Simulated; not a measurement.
# How long does CCSD(T) take for SnNH4OF?

SnNH4OF (SMILES [NH3+][Sn-]([OH])[F]) has 8 atoms, and is taken here as neutral and with spin multiplicity 1. A run at the CCSD(T)/def2-SVP level (88 basis functions) took 8.4 s, on 1 thread of an Intel Xeon 6975P-C (Granite Rapids). Every run below took under ten seconds.

Neighbour distances include: Sn–F 2.03 Å, Sn–O 2.07 Å, Sn–N 2.49 Å, O–H 0.98 Å. Single points, run with an electronic-structure code. Settings: core potential. Each run used 1 thread of an Intel Xeon 6975P-C (Granite Rapids).
- PBE0 (def2-TZVPD, 209 functions; also forces): 6.3 s; energy −446.49846 hartree, HOMO–LUMO gap 6.23 eV, dipole 3.80 D
- MP2 (def2-TZVPP, 199 functions; 7 frozen orbitals): 8.1 s; energy −445.67384 hartree, correlation energy −1.04946 hartree
- CCSD(T) (def2-SVP, 88 functions; 7 frozen orbitals): 8.4 s; energy −445.02611 hartree, correlation energy −0.70712 hartree

No ratio to PBE0/def2-TZVPD is drawn for MP2/def2-TZVPP or CCSD(T)/def2-SVP, since the runs differ in settings.

The CCSD(T)/def2-SVP run was launched with `dft run input.yaml --threads 1 --pin off --max-ram 2610MiB --events-out events.jsonl --progress --plain --runs-dir runs`.

Times are wall-clock times, each measured once on a shared host, where other jobs can slow it. The program was a development build of December 2026, and later builds may differ in speed. Unless noted, its times include a search for a lower state from other starts. Results belong to these settings; their convergence is not shown here.
